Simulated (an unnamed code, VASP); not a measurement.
# PbTeF6 at 2 levels of theory: results, times and hardware

The system is a crystal of composition PbTeF6. A relaxation of cell and atoms at the r²SCAN+rVV10 level (8 atoms, 6×6×4 k mesh) needed 44 min in VASP, with 1 MPI rank on an AMD EPYC (Zen 5).

Starting cell: 8 atoms, space group P4/mmm, edges of 3.632, 3.632 and 7.027 Å, angles of 90°, 11.59 Å³ per atom. Relaxation of cell and atoms, run with VASP 6.6.1. Settings: plane waves to 660 eV with PAW (F, Pb_d, Te); a 6×6×4 k mesh; no spin polarisation. r²SCAN+rVV10 took 44 min with 1 MPI rank on an AMD EPYC (Zen 5). Result: relaxed volume 11.46 Å³/atom, gap 2.08 eV.

The time of r²SCAN+rVV10 includes a first relaxation with PBE, which took 9.1 min.

Starting cell: 8 atoms, space group P4/mmm, edges of 3.945, 3.945 and 8.783 Å, angles of 90°, 17.08 Å³ per atom. Relaxation of cell and atoms, run with the unnamed code. Settings: plane waves to 420 eV with PAW; a 6×6×4 k mesh; no spin polarisation; PBEsol. Result: relaxed volume 11.59 Å³/atom, gap 1.80 eV.

Each step of the r²SCAN+rVV10 run was launched with `mpirun -np 1 vasp_std > vasp.out`.

Each time is the wall time of a single run on a host shared with other jobs, which makes it rough. Gaps are read on the k mesh, which can miss the band edges. The results hold for the settings shown, and need not be converged.
